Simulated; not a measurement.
# How long does CCSD(T) take for SnHF3?

SnHF3 has 5 atoms, and is taken here with a charge of +1 and with spin multiplicity 2. A run at the CCSD(T)/def2-TZVPP level (157 basis functions) finished in 6.8 min, on 4 threads of an Arm Neoverse V1, building on an earlier run. Every run below took under ten minutes.

Neighbour distances: Sn–F 1.89 Å, Sn–H 1.68 Å. Single points, run with an electronic-structure code. Settings: unrestricted; no search from other starts; core potential; started from an earlier run. Each run used 4 threads of an Arm Neoverse V1.
- PBE-D4 (def2-TZVP, 149 functions): 2.4 s; energy −513.90811 hartree
- r²SCAN-D4 (def2-TZVP, 149 functions): 4.9 s; energy −514.14022 hartree
- PBE0-D4 (def2-TZVP, 149 functions): 2.9 s; energy −513.88203 hartree
- CCSD(T) (def2-TZVPP, 157 functions; 7 frozen orbitals): 6.8 min; energy −513.05834 hartree, correlation energy −1.09402 hartree

No ratio to PBE-D4/def2-TZVP is drawn for r²SCAN-D4/def2-TZVP, PBE0-D4/def2-TZVP or CCSD(T)/def2-TZVPP, because of different settings or a start from an earlier run.

The CCSD(T)/def2-TZVPP run was launched with `dft run in.yaml --threads 4 --pin off --events-out ev --progress --plain --max-ram 3916MiB`.

Each time is the wall time of a single run on a shared host, where other jobs can slow it. The times of the program are those of a development build of December 2026. Results belong to these settings; their convergence is not shown here.
